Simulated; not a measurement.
# How long does r²SCAN take for ZnGeNH2Cl?

ZnGeNH2Cl has 6 atoms, and is taken here as neutral and with spin multiplicity 1. A run at the r²SCAN-D4/def2-SVP level (105 basis functions) took 1.3 s, on 2 threads of an Intel Xeon 6975P-C (Granite Rapids). Every run below took under ten seconds.

Neighbour distances: Zn–Ge 2.58 Å, Ge–Cl 2.21 Å, Ge–N 1.84 Å, N–H 1.01 Å. Single points, computed with an electronic-structure code. Each one ran with 2 threads of an Intel Xeon 6975P-C (Granite Rapids).

| Method | Basis | Energy (hartree) | HOMO–LUMO gap (eV) | Wall time | Notes |
| --- | --- | --- | --- | --- | --- |
| r²SCAN-D4 | def2-SVP (105 functions) | −4371.81935 | 2.46 | 1.3 s | no search from other starts |
| HF | STO-3G (52 functions) | −4318.52325 | – | 1.6 s |  |

No ratio is drawn from the two times, since the runs differ in settings.

The r²SCAN-D4/def2-SVP run was launched with `dft run input.yaml --threads 2 --pin off --max-ram 4350MiB --events-out events.jsonl --progress --plain --runs-dir runs`.

Each time is the wall time of a single run on a host shared with other jobs, which makes it rough. The times of the program are those of a development build of December 2026. Unless noted, its times include a search for a lower state from other starts. The results hold for the settings shown, and need not be converged.
